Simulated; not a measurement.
# Timings for C5H6O2Si: r²SCAN, CCSD(T) and more

C5H6O2Si (SMILES O=CC1=C[SiH](O)C=C1) has 14 atoms, and is taken here as neutral and with spin multiplicity 1. A run at the CCSD(T)/def2-SVP level (146 basis functions) finished in 35 s, on 4 threads of an Arm Neoverse V1. Every run below took under a minute.

Neighbour distances include: Si–O 1.67 Å, Si–C 1.88 to 1.89 Å, C–O 1.21 Å, C–C 1.35 to 1.49 Å. Single points, computed with an electronic-structure code. Each one ran with 4 threads of an Arm Neoverse V1.

| Method | Basis | Energy (hartree) | Correlation energy (hartree) | HOMO–LUMO gap (eV) | Dipole (D) | Wall time | Notes |
| --- | --- | --- | --- | --- | --- | --- | --- |
| PBE0 | def2-SVPD (218 functions) | −633.24911 | – | 4.64 | 1.84 | 6.6 s | also forces |
| MP2 | def2-TZVPP (343 functions) | −633.01246 | −1.35910 | – | – | 12 s | 12 frozen orbitals |
| CCSD(T) | def2-SVP (146 functions) | −632.33675 | −1.19202 | – | – | 35 s | 12 frozen orbitals |

No ratio to PBE0/def2-SVPD is drawn for MP2/def2-TZVPP or CCSD(T)/def2-SVP, since the runs differ in settings.

Another geometry was used too. Neighbour distances include: Si–O 1.62 Å, Si–C 1.89 to 1.90 Å, C–O 1.21 Å, C–C 1.34 to 1.47 Å. Single point, run with an electronic-structure code. Settings: def2-SVP (146 functions); no search from other starts. r²SCAN-D4 took 2.2 s on 4 threads of an Arm Neoverse V1. Result: energy −633.51656 hartree.

The CCSD(T)/def2-SVP run was launched with `dft run input.yaml --threads 4 --pin off --max-ram 7830MiB --events-out events.jsonl --progress --plain --runs-dir runs`.

Each time is the wall time of a single run on a shared host, where other jobs can slow it. The program was a development build of December 2026, and later builds may differ in speed. Unless noted, its times include a search for a lower state from other starts. Results belong to these settings; their convergence is not shown here.
